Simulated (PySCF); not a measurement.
# C4H4FNSe: results and run times by method

C4H4FNSe (SMILES Cc1[se]ncc1F) has 11 atoms, and is taken here as neutral and with spin multiplicity 1. An NMR calculation at the PBE0/pcSseg-1 level (163 basis functions) took 31 s in PySCF, on 1 thread of an Arm Neoverse N1. Every run below took under a minute.

Neighbour distances include: N–Se 1.78 Å, C–Se 1.86 Å, C–F 1.34 Å, C–N 1.30 Å. NMR calculations, computed with PySCF 2.14.0 (with in-house routines). Settings: density fitting. Each one ran with 1 thread of an Arm Neoverse N1.

| Method | Basis | Mean C shielding (ppm) | Mean H shielding (ppm) | HOMO–LUMO gap (eV) | Wall time | Notes |
| --- | --- | --- | --- | --- | --- | --- |
| LDA | 6-31G (89 functions) | 83.3 | 28.37 | 4.21 | 20 s |  |
| PBE0 | pcSseg-1 (163 functions) | 63.8 | 27.49 | 6.00 | 31 s | also field gradients |

No cost ratio is given, since the runs differ in settings.

Times are wall-clock times, each measured once on a shared host, where other jobs can slow it. Results belong to these settings; their convergence is not shown here.
